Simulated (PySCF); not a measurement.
# How long does PBE0 take for C5H4BrP?

C5H4BrP (SMILES Brc1ccccp1) has 11 atoms, and is taken here as neutral and with spin multiplicity 1. An NMR calculation at the PBE0/pcSseg-1 level (170 basis functions) needed 25 s in PySCF, on 1 thread of an Arm Neoverse V2.

Neighbour distances: C–Br 1.92 Å, C–P 1.73 to 1.74 Å, C–C 1.38 to 1.39 Å, C–H 1.08 Å. NMR calculations with field gradients, computed with PySCF 2.14.0 (with in-house routines). Settings: density fitting.

| Method | Basis | Mean C shielding (ppm) | Mean H shielding (ppm) | HOMO–LUMO gap (eV) | Wall time | Hardware | Notes |
| --- | --- | --- | --- | --- | --- | --- | --- |
| LDA | 6-31G* (128 functions) | 52.1 | 23.86 | 3.60 | 19 s | 1 thread, Arm Neoverse V1 | also a triplet excitation |
| PBE0 | pcSseg-1 (170 functions) | 33.4 | 23.45 | 5.29 | 25 s | 1 thread, Arm Neoverse V2 |  |

No ratio is drawn from the two times, since the runs differ in hardware and settings.

Each time is the wall time of a single run on a host shared with other jobs, which makes it rough. Results belong to these settings; their convergence is not shown here.
